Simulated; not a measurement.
# The cost of calculations on Li10

Li10 has 10 atoms, and is taken here with a charge of +1 and with spin multiplicity 4, which need not be its ground state. A run at the CCSD(T)/def2-TZVP level (140 basis functions) took 1.9 min, on 4 threads of an Arm Neoverse V2, building on an earlier run. Every run below took under five minutes.

Neighbour distances: Li–Li 2.77 to 3.16 Å. Single points, computed with an electronic-structure code. Settings: def2-TZVP (140 functions); unrestricted; no search from other starts; started from an earlier run. Each one ran with 4 threads of an Arm Neoverse V2.

| Method | Energy (hartree) | Correlation energy (hartree) | Wall time | Notes |
| --- | --- | --- | --- | --- |
| BLYP | −74.96635 | – | 3.4 s |  |
| PBE | −74.80352 | – | 2.7 s |  |
| B97M-V | −75.27531 | – | 12 s |  |
| r²SCAN | −74.97462 | – | 15 s |  |
| HF | −74.32675 | – | 2.6 s |  |
| HSE06 | −74.83336 | – | 4.1 s |  |
| PBE0 | −74.84321 | – | 4.1 s |  |
| RPA@PBE | −75.19246 | −0.89882 | 5.5 s | no frozen orbitals |
| CCSD(T) | −74.81195 | −0.48521 | 1.9 min | no frozen orbitals |

No ratio to PBE is drawn for the higher levels, because of different settings or a start from an earlier run. ⟨S²⟩ of the unrestricted determinant reaches 4.23, against 3.75 for a pure spin state. The T1 diagnostic reaches 0.066, so coupled cluster is less dependable here than usual.

The CCSD(T) run was launched with `dft run in.yaml --threads 4 --pin off --events-out ev --progress --plain --max-ram 3916MiB`.

Times are wall-clock times, each measured once on a host shared with other jobs, which makes it rough. The times of the program are those of a development build of December 2026. Results belong to these settings; their convergence is not shown here.
